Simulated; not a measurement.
# C2H7SSi at 11 levels of theory: results, times and hardware

C2H7SSi (SMILES C[SiH](C)[S]) has 11 atoms, and is taken here as neutral and with spin multiplicity 2. A run at the CCSD(T)/def2-TZVPP level (244 basis functions) took 21 min, on 4 threads of an Arm Neoverse V2.

Neighbour distances: Si–S 2.13 Å, Si–C 1.87 Å, Si–H 1.49 Å, C–H 1.09 Å. Single points, computed with an electronic-structure code. Settings: unrestricted. Each run used 4 threads of an Arm Neoverse V2.

| Method | Basis | Energy (hartree) | Correlation energy (hartree) | Dipole (D) | Wall time | Notes |
| --- | --- | --- | --- | --- | --- | --- |
| BLYP-D4 | def2-TZVPP (244 functions) | −768.13144 | – | – | 9.0 s |  |
| revPBE-D4 | def2-TZVPP (244 functions) | −768.03766 | – | – | 9.5 s |  |
| B97M-V | def2-TZVPP (244 functions) | −768.00010 | – | – | 33 s |  |
| r²SCAN-D4 | def2-TZVPP (244 functions) | −768.07104 | – | 2.02 | 28 s | also forces |
| CAM-B3LYP-D4 | def2-TZVPP (244 functions) | −768.14706 | – | – | 16 s |  |
| HSE06-D4 | def2-TZVPP (244 functions) | −767.79784 | – | – | 14 s |  |
| PBE0-D4 | def2-TZVPP (244 functions) | −767.81770 | – | – | 14 s |  |
| B2PLYP | def2-TZVPP (244 functions) | −767.84351 | – | – | 15 s | 12 frozen orbitals |
| MP2 | def2-QZVPP (464 functions) | −767.05404 | −0.67000 | – | 62 s | 12 frozen orbitals |
| RPA@PBE | def2-TZVPP (244 functions) | −767.42474 | −1.11675 | – | 13 s | 12 frozen orbitals |
| CCSD(T) | def2-TZVPP (244 functions) | −767.07256 | −0.71257 | – | 21 min | 12 frozen orbitals |

No ratio to BLYP-D4/def2-TZVPP is drawn for the higher levels, because of different settings or searches for a lower state.

The CCSD(T)/def2-TZVPP run was launched with `dft run in.yaml --threads 4 --pin off --events-out ev --progress --plain --max-ram 10444MiB`.

Times are wall-clock times, each measured once on a shared host, where other jobs can slow it. The program was a development build of December 2026, and later builds may differ in speed. Unless noted, its times include a search for a lower state from other starts. The results hold for the settings shown, and need not be converged.
